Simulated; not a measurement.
How long does r²SCAN take for AlBSiH3?

AlBSiH3 has 6 atoms, and is taken here with a charge of −1 and with spin multiplicity 1. A run at the r²SCAN-D4/def2-SVPD level (92 basis functions) took 2.5 s, on 1 thread of an Intel Xeon Platinum 8259CL (Cascade Lake). Every run below took under ten seconds.

Neighbour distances: Al–Si 2.41 Å, B–Si 1.83 Å, B–H 1.17 Å. No bond of normal length joins AlBSiH, H and H, which come within 2.14 Å. Single points, run with an electronic-structure code. Hardware for each run: 1 thread of an Intel Xeon Platinum 8259CL (Cascade Lake).

Method     Basis                     Energy (hartree)  Wall time  Notes
r²SCAN-D4  def2-SVPD (92 functions)  −558.13464        2.5 s      no search from other starts
HF         STO-3G (26 functions)     −550.11121        0.28 s

No cost ratio is given, since the runs differ in settings.

The r²SCAN-D4/def2-SVPD run was launched with:
    dft run input.yaml --threads 1 --pin off --max-ram 2610MiB --events-out events.jsonl --progress --plain --runs-dir runs

Times are wall-clock times, each measured once on a host shared with other jobs, which makes it rough. The program was a development build of December 2026, and later builds may differ in speed. Unless noted, its times include a search for a lower state from other starts. Results belong to these settings; their convergence is not shown here.
